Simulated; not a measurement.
# Timings for C3H7BN2Si: HF and r²SCAN

C3H7BN2Si (SMILES Bc1cc([SiH3])n[nH]1) has 14 atoms, and is taken here as neutral and with spin multiplicity 1. A run at the r²SCAN-D4/def2-SVP level (137 basis functions) needed 4.2 s, on 2 threads of an AMD EPYC 7R43 (Zen 3).

Neighbour distances include: Si–C 1.87 Å, N–N 1.32 Å, C–N 1.33 to 1.37 Å, C–C 1.40 Å. Single points, computed with an electronic-structure code. Each one ran with 2 threads of an AMD EPYC 7R43 (Zen 3).

| Method | Basis | Energy (hartree) | HOMO–LUMO gap (eV) | Wall time | Notes |
| --- | --- | --- | --- | --- | --- |
| r²SCAN-D4 | def2-SVP (137 functions) | −541.88895 | 4.19 | 4.2 s | no search from other starts |
| HF | STO-3G (46 functions) | −533.72235 | – | 0.45 s |  |

No ratio is drawn from the two times, since the runs differ in settings.

The r²SCAN-D4/def2-SVP run was launched with `dft run input.yaml --threads 2 --pin off --max-ram 5220MiB --events-out events.jsonl --progress --plain --runs-dir runs`.

Times are wall-clock times, each measured once on a shared host, where other jobs can slow it. The times of the program are those of a development build of December 2026. Unless noted, its times include a search for a lower state from other starts. Results belong to these settings; their convergence is not shown here.
